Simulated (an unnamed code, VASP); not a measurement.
# The cost of calculations on EuBi

The system is a crystal of composition EuBi. A run at the r²SCAN level (2 atoms, 10×10×8 k mesh) needed 27 min in VASP, with 1 MPI rank on an Intel Xeon.

Cell: 2 atoms, space group P-6m2, edges of 4.290, 4.290 and 4.559 Å, angles of 90°, 90° and 120°, 36.32 Å³ per atom. Single points with forces, stress and populations, run with VASP 6.6.1. Settings: spin-polarised. Each run used 1 MPI rank on an Intel Xeon.
- PBE (plane waves to 600 eV with PAW (Bi_d, Eu); 6×6×6 mesh): 99 s; no gap, pressure −0.3 GPa, net moment 6.71 μB
- r²SCAN (plane waves to 800 eV with PAW (Bi_d, Eu); 10×10×8 mesh; also fields on a grid): 27 min; no gap, pressure −0.3 GPa, net moment 6.77 μB

No ratio is drawn from the two times, since the runs differ in settings. The time of r²SCAN includes a first step with PBE, which took 8.9 min.

Starting cell: 4 atoms, space group P-6m2, edges of 4.284, 4.284 and 9.105 Å, angles of 90°, 90° and 120°, 36.18 Å³ per atom. Relaxation at fixed volume, computed with the unnamed code. Further output: populations. Settings: plane waves to 500 eV with PAW; a 10×10×4 k mesh; spin-polarised; started from an earlier run; r²SCAN. Result: no gap.

Each step of the r²SCAN (VASP) run was launched with `mpirun -np 1 vasp_std > vasp.out`.

Each time is the wall time of a single run on a host shared with other jobs, which makes it rough. The results hold for the settings shown, and need not be converged.
